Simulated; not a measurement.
# BGeAsH6O at 4 levels of theory: results, times and hardware

BGeAsH6O (SMILES B[O][GeH2][AsH2]) has 10 atoms, and is taken here as neutral and with spin multiplicity 1. A run at the CCSD(T)/def2-SVP level (122 basis functions) finished in 50 s, on 2 threads of an AMD EPYC (Zen 3).

Neighbour distances include: Ge–As 2.42 Å, Ge–O 1.81 Å, B–O 1.34 Å, As–H 1.52 to 1.53 Å. Single points, computed with an electronic-structure code. Hardware for each run: 2 threads of an AMD EPYC (Zen 3).

| Method | Basis | Energy (hartree) | Correlation energy (hartree) | HOMO–LUMO gap (eV) | Dipole (D) | Wall time | Notes |
| --- | --- | --- | --- | --- | --- | --- | --- |
| PBE0 | def2-TZVPD (239 functions) | −4415.99931 | – | 7.16 | 2.04 | 29 s | also forces |
| MP2 | def2-TZVPP (242 functions) | −4413.58349 | −0.87195 | – | – | 23 s | 20 frozen orbitals |
| CCSD(T) | def2-SVP (122 functions) | −4412.83891 | −0.79560 | – | – | 50 s | 20 frozen orbitals |

No ratio to PBE0/def2-TZVPD is drawn for MP2/def2-TZVPP or CCSD(T)/def2-SVP, since the runs differ in settings.

Another geometry was used too. Neighbour distances include: Ge–As 2.40 Å, Ge–O 1.79 Å, B–O 1.32 Å, As–H 1.50 Å. Single point, computed with an electronic-structure code. Settings: def2-SVP (122 functions); no search from other starts. r²SCAN-D4 took 8.1 s on 2 threads of an AMD EPYC (Zen 3). Result: energy −4415.92473 hartree.

The CCSD(T)/def2-SVP run was launched with `dft run input.yaml --threads 2 --pin off --max-ram 4350MiB --events-out events.jsonl --progress --plain --runs-dir runs`.

Times are wall-clock times, each measured once on a host shared with other jobs, which makes it rough. The program was a development build of December 2026, and later builds may differ in speed. Unless noted, its times include a search for a lower state from other starts. The results hold for the settings shown, and need not be converged.
